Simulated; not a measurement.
# BeCd2Te3: results and run times by method

The system is a crystal of composition BeCd2Te3. A run at the r²SCAN level (12 atoms, 4×4×4 k mesh) took 75 s, on 1 thread of an Intel Xeon 6975P-C (Granite Rapids). Every run below took under ten minutes.

Cell: 12 atoms, space group Cc, edges of 7.733, 7.733 and 7.610 Å, angles of 99.1°, 99.1° and 120.6°, 30.96 Å³ per atom. Single points with forces and stress, run with an electronic-structure code. Settings: a 4×4×4 k mesh; no spin polarisation. Each one ran with 1 thread of an Intel Xeon 6975P-C (Granite Rapids).
- PBE (plane waves to 420 eV with PAW; also bands on a path, DOS, populations and fields on a grid): 5.4 min; gap 1.27 eV, pressure 0.0 GPa, largest force 0.007 eV/Å
- r²SCAN (plane waves to 500 eV with PAW): 75 s; gap 1.76 eV, pressure −0.9 GPa, largest force 0.124 eV/Å

No ratio is drawn from the two times, since the runs differ in settings.

The r²SCAN run was launched with `dft run input.yaml --threads 1 --pin off --max-ram 2560MiB --backend cpu --events-out ev --progress --plain --runs-dir out`.

Each time is the wall time of a single run on a host shared with other jobs, which makes it rough. The times of the program are those of a development build of December 2026. Gaps are read on the k mesh, which can miss the band edges. The results hold for the settings shown, and need not be converged.
